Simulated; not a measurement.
# How long does r²SCAN take for ZrIn2Te2?

The system is a crystal of composition ZrIn2Te2. A run at the r²SCAN level (5 atoms, 12×12×12 k mesh) needed 2.2 min, on 1 thread of an Intel Xeon Platinum 8259CL (Cascade Lake). Every run below took under five minutes.

Cell: 5 atoms, space group R-3m, edges of 11.760 Å, angles of 18.9°, 29.87 Å³ per atom. Single points with forces and stress, computed with an electronic-structure code. Settings: a 12×12×12 k mesh; no spin polarisation. Each run used 1 thread of an Intel Xeon Platinum 8259CL (Cascade Lake).

| Method | Basis | Gap (eV) | Pressure (GPa) | Largest force (eV/Å) | Wall time | Notes |
| --- | --- | --- | --- | --- | --- | --- |
| PBE | PAW, 420 eV | none | 0.0 | 0.000 | 4.7 min | also bands on a path, DOS, Bader charges, populations and fields on a grid |
| r²SCAN | PAW, 500 eV | none | −0.3 | 0.134 | 2.2 min |  |

No ratio is drawn from the two times, since the runs differ in settings.

The r²SCAN run was launched with `dft run input.yaml --threads 1 --pin off --max-ram 2560MiB --backend cpu --events-out ev --progress --plain --runs-dir out`.

Times are wall-clock times, each measured once on a shared host, where other jobs can slow it. The program was a development build of December 2026, and later builds may differ in speed. Results belong to these settings; their convergence is not shown here.
